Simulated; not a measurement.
# What HF and r²SCAN cost for GaPNHF

GaPNHF (SMILES [F][Ga+][N-][PH-]) has 5 atoms, and is taken here with a charge of −1 and with spin multiplicity 3, which need not be its ground state. A run at the r²SCAN-D4/def2-SVPD level (113 basis functions) finished in 4.2 s, on 2 threads of an Arm Neoverse V1. Every run below took under ten seconds.

Neighbour distances: Ga–F 1.89 Å, Ga–N 1.91 Å, P–N 1.61 Å, P–H 1.43 Å. Single points, computed with an electronic-structure code. Settings: unrestricted. Hardware for each run: 2 threads of an Arm Neoverse V1.

| Method | Basis | Energy (hartree) | Wall time | Notes |
| --- | --- | --- | --- | --- |
| r²SCAN-D4 | def2-SVPD (113 functions) | −2420.89055 | 4.2 s | no search from other starts |
| HF | STO-3G (38 functions) | −2390.13010 | 3.9 s |  |

No ratio is drawn from the two times, since the runs differ in settings. ⟨S²⟩ of the unrestricted determinant reaches 2.52, against 2.00 for a pure spin state.

The r²SCAN-D4/def2-SVPD run was launched with `dft run input.yaml --threads 2 --pin off --max-ram 4350MiB --events-out events.jsonl --progress --plain --runs-dir runs`.

Each time is the wall time of a single run on a host shared with other jobs, which makes it rough. The program was a development build of December 2026, and later builds may differ in speed. Unless noted, its times include a search for a lower state from other starts. The results hold for the settings shown, and need not be converged.
